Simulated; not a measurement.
# Timings for SiSCl2F: PBE, CCSD(T) and more

SiSCl2F (SMILES F[Si]([S])(Cl)Cl) has 5 atoms, and is taken here as neutral and with spin multiplicity 2. A run at the CCSD(T)/cc-pVDZ level (86 basis functions) needed 73 s, on 1 thread of an Arm Neoverse V2.

Neighbour distances: Si–Cl 2.02 Å, Si–S 2.09 Å, Si–F 1.58 Å. Single points, computed with an electronic-structure code. Settings: unrestricted.

| Method | Basis | Energy (hartree) | Correlation energy (hartree) | Wall time | Hardware | Notes |
| --- | --- | --- | --- | --- | --- | --- |
| BLYP | cc-pVDZ (86 functions) | −1708.05456 | – | 23 s | 1 thread, Arm Neoverse V2 |  |
| PBE | cc-pVDZ (86 functions) | −1707.29110 | – | 25 s | 1 thread, Arm Neoverse V2 |  |
| r²SCAN | cc-pVDZ (86 functions) | −1707.93497 | – | 58 s | 1 thread, Arm Neoverse V2 |  |
| HF | cc-pVDZ (86 functions) | −1705.08330 | – | 12 s | 1 thread, Arm Neoverse V2 |  |
| B3LYP | cc-pVDZ (86 functions) | −1708.13810 | – | 34 s | 1 thread, Arm Neoverse V2 |  |
| BHLYP | cc-pVDZ (86 functions) | −1708.05402 | – | 42 s | 1 thread, Arm Neoverse V2 |  |
| PBE0 | cc-pVDZ (86 functions) | −1707.43055 | – | 33 s | 1 thread, Arm Neoverse V2 |  |
| B2PLYP | def2-SVP (86 functions) | −1706.86149 | – | 97 s | 1 thread, Arm Neoverse V1 | 21 frozen orbitals; also forces |
| MP2 | cc-pVDZ (86 functions) | −1705.72453 | −0.64123 | 14 s | 1 thread, Arm Neoverse V2 | 21 frozen orbitals |
| CCSD(T) | cc-pVDZ (86 functions) | −1705.78026 | −0.69696 | 73 s | 1 thread, Arm Neoverse V2 | 21 frozen orbitals |

No ratio to PBE/cc-pVDZ is drawn for the higher levels, because of different hardware or settings or searches for a lower state. MP2/cc-pVDZ gives 92 % of the correlation energy of CCSD(T)/cc-pVDZ.

The CCSD(T)/cc-pVDZ run was launched with `dft run run.yaml --threads 1 --pin off --max-ram 2610MiB --events-out events.jsonl --progress --plain --runs-dir runs`.

Times are wall-clock times, each measured once on a shared host, where other jobs can slow it. The times of the program are those of a development build of December 2026. Unless noted, its times include a search for a lower state from other starts. Results belong to these settings; their convergence is not shown here.
